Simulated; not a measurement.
# How long does B2PLYP take for C2H9AsSi?

C2H9AsSi has 13 atoms, and is taken here with a charge of +1 and with spin multiplicity 2. A run at the B2PLYP/def2-TZVPP level (278 basis functions) needed 25 s, on 4 threads of an Arm Neoverse V1.

Neighbour distances include: C–As 1.98 Å, Si–C 1.88 Å, C–C 1.52 Å, As–H 1.53 Å. Single points, computed with an electronic-structure code. Settings: unrestricted. Each run used 4 threads of an Arm Neoverse V1.
- revPBE0-D3(BJ)-ATM (6-31G*, 96 functions; also forces): 4.6 s; energy −2606.12059 hartree
- B2PLYP (def2-TZVPP, 278 functions; 16 frozen orbitals): 25 s; energy −2606.09672 hartree

No cost ratio is given, since the runs differ in settings.

The B2PLYP/def2-TZVPP run was launched with `dft run in.yaml --threads 4 --pin off --events-out ev --progress --plain --max-ram 10444MiB`.

Times are wall-clock times, each measured once on a shared host, where other jobs can slow it. The program was a development build of December 2026, and later builds may differ in speed. Unless noted, its times include a search for a lower state from other starts. The results hold for the settings shown, and need not be converged.
